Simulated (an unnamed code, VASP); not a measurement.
# How long does r²SCAN take for TbNi2B2C?

The system is a slab of composition TbNi2B2C. A run at the r²SCAN level (6 atoms, 5×5×1 k mesh) took 33 min in VASP, with 1 MPI rank on an Intel Xeon.

Cell: 6 atoms, edges of 3.636, 5.901 and 13.764 Å, angles of 90°, 90° and 72.1°. Single point with forces, stress and fields on a grid, computed with the unnamed code. Settings: plane waves to 420 eV with PAW; a 5×3×1 shifted k mesh; spin-polarised; PBE. Result: net moment 5.11 μB.

Another structure of this composition: 6 atoms, edges of 3.600, 3.586 and 13.556 Å, angles of 90°, 90° and 89.9°. Single point with forces and stress, computed with VASP 6.6.1. Settings: plane waves to 800 eV with PAW (B, C, Ni, Tb); a 5×5×1 k mesh; no spin polarisation. r²SCAN took 33 min with 1 MPI rank on an Intel Xeon. Result: no gap, largest force 2.931 eV/Å.

The forces show that the atoms are well away from equilibrium. The time of r²SCAN includes a first step with PBE, which took 10 min.

Each step of the r²SCAN run was launched with `mpirun -np 1 vasp_std > vasp.out`.

Times are wall-clock times, each measured once on a shared host, where other jobs can slow it. The 5×5×1 mesh is coarse, and a denser one would cost more. Some runs may not have reached the lowest state. The results hold for the settings shown, and need not be converged.
